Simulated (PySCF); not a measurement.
# What CAM-B3LYP and PBE0 cost for C6H5F3O

C6H5F3O (SMILES C=C1C=C1OCC(F)(F)F) has 15 atoms, and is taken here as neutral and with spin multiplicity 1. A TDDFT calculation at the PBE0/def2-SVPD level (252 basis functions) finished in 40 s in PySCF, on 1 thread of an Intel Xeon 6975P-C (Granite Rapids). Every run below took under a minute.

Neighbour distances: C–F 1.33 to 1.34 Å, C–O 1.33 to 1.41 Å, C–C 1.31 to 1.53 Å, C–H 1.06 to 1.10 Å. TDDFT calculations with polarisability, computed with PySCF 2.14.0 (with in-house routines). Settings: density fitting. Each one ran with 1 thread of an Intel Xeon 6975P-C (Granite Rapids).
- CAM-B3LYP (6-311G**, 210 functions; 6 singlets and 2 triplets): 33 s; lowest singlet excitation 5.29 eV, HOMO–LUMO gap 8.53 eV
- PBE0 (def2-SVPD, 252 functions; 6 singlets and 2 triplets; also fields on a grid): 40 s; lowest singlet excitation 4.89 eV, HOMO–LUMO gap 5.94 eV

No cost ratio is given, since the runs differ in settings.

Each time is the wall time of a single run on a shared host, where other jobs can slow it. Results belong to these settings; their convergence is not shown here.
